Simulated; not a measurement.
What PBE and CCSDT(Q) cost for BSiH6

BSiH6 has 8 atoms, and is taken here as neutral and with spin multiplicity 2. A run at the CCSDT(Q)/cc-pVDZ level (62 basis functions) needed 6.5 s, on one NVIDIA H100 GPU and 2 threads of an AMD EPYC 7R13 (Zen 3). Every run below took under a minute.

Neighbour distances: Si–H 1.49 Å, B–H 1.19 Å. No bond of normal length joins BH3 and SiH3, which come within 2.22 Å. The geometry need not be a minimum. Single points, run with an electronic-structure code. Settings: cc-pVDZ (62 functions).

Method          Energy (hartree)  Correlation energy (hartree)  Dipole (D)  Wall time  Hardware                                            Notes
PBE             −317.59520        –                             –           2.9 s      1 thread, AMD EPYC 7R13 (Zen 3)                     unrestricted
r²SCAN          −317.75991        –                             0.80        5.5 s      1 thread, AMD EPYC 7R13 (Zen 3)                     unrestricted; also forces
HF              −316.99505        –                             –           0.49 s     1 thread, AMD EPYC 7R13 (Zen 3)                     unrestricted
B3LYP           −317.84691        –                             –           1.4 s      1 thread, AMD EPYC 7R13 (Zen 3)                     unrestricted
PBE0            −317.64345        –                             0.73        1.8 s      1 thread, AMD EPYC 7R13 (Zen 3)                     unrestricted; also forces
ωB97X-V         −317.75667        –                             –           6.0 s      1 thread, AMD EPYC 7R13 (Zen 3)                     unrestricted
B2PLYP          −317.63912        –                             –           1.6 s      1 thread, AMD EPYC 7R13 (Zen 3)                     6 frozen orbitals; unrestricted
RPA@PBE         −317.39783        −0.42145                      –           4.3 s      1 thread, AMD EPYC 7R13 (Zen 3)                     6 frozen orbitals; unrestricted
SC-NEVPT2(3,3)  −317.18667        –                             –           1.6 s      1 thread, AMD EPYC 7R13 (Zen 3)                     frozen core; restricted open-shell
CCSD(T)         −317.24239        −0.24734                      –           10 s       1 thread, AMD EPYC 7R13 (Zen 3)                     6 frozen orbitals; unrestricted; also forces
CCSDT(Q)        −317.24356        −0.24850                      –           6.5 s      1 × NVIDIA H100 + 2 threads, AMD EPYC 7R13 (Zen 3)  6 frozen orbitals; unrestricted

No ratio to PBE is drawn for the higher levels, because of different hardware or settings or searches for a lower state. CCSDT(Q) lies 1.17 millihartree below CCSD(T).

The CCSDT(Q) run was launched with:
    dft run in.yaml --threads 2 --pin off --events-out ev --progress --plain --max-ram 23808MiB --backend cuda --devices 0, --max-vram 18GiB

Each time is the wall time of a single run on a host shared with other jobs, which makes it rough. Other jobs may have used the GPU too. The times of the program are those of a development build of December 2026. Unless noted, its times include a search for a lower state from other starts. Results belong to these settings; their convergence is not shown here.
